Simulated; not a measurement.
# CHBP at 12 levels of theory: results, times and hardware

CHBP has 4 atoms, and is taken here with a charge of +1 and with spin multiplicity 5, which need not be its ground state. A run at the CCSDT(Q)/cc-pVDZ level (51 basis functions) took 37 s, on 1 thread of an Arm Neoverse V1. Every run below took under a minute.

Neighbour distances: B–P 1.82 Å, B–C 1.39 Å, C–H 1.07 Å. Single points, run with an electronic-structure code. Settings: cc-pVDZ (51 functions). Each one ran with 1 thread of an Arm Neoverse V1.

| Method | Energy (hartree) | Correlation energy (hartree) | Wall time | Notes |
| --- | --- | --- | --- | --- |
| LDA | −402.44984 | – | 1.5 s | unrestricted |
| PBE | −404.13659 | – | 3.1 s | unrestricted |
| r²SCAN | −404.32793 | – | 6.0 s | unrestricted |
| HF | −403.46957 | – | 0.60 s | unrestricted |
| B3LYP | −404.41150 | – | 2.8 s | unrestricted |
| PBE0 | −404.18169 | – | 3.0 s | unrestricted |
| ωB97M-V | −404.34705 | – | 11 s | unrestricted |
| B2PLYP | −404.19114 | – | 4.3 s | 7 frozen orbitals; unrestricted |
| RPA@PBE | −403.84912 | −0.40136 | 5.5 s | 7 frozen orbitals; unrestricted |
| SC-NEVPT2(12,11) | −403.66700 | – | 31 s | frozen core; restricted open-shell |
| CCSD(T) | −403.71649 | −0.24692 | 2.5 s | 7 frozen orbitals; unrestricted |
| CCSDT(Q) | −403.71839 | −0.24882 | 37 s | 7 frozen orbitals; unrestricted |

No ratio to PBE is drawn for the higher levels, because of different settings or searches for a lower state. CCSDT(Q) lies 1.90 millihartree below CCSD(T).

The CCSDT(Q) run was launched with `dft run in.yaml --threads 1 --pin off --events-out ev --progress --plain --max-ram 2393MiB`.

Times are wall-clock times, each measured once on a shared host, where other jobs can slow it. The times of the program are those of a development build of December 2026. Unless noted, its times include a search for a lower state from other starts. Results belong to these settings; their convergence is not shown here.
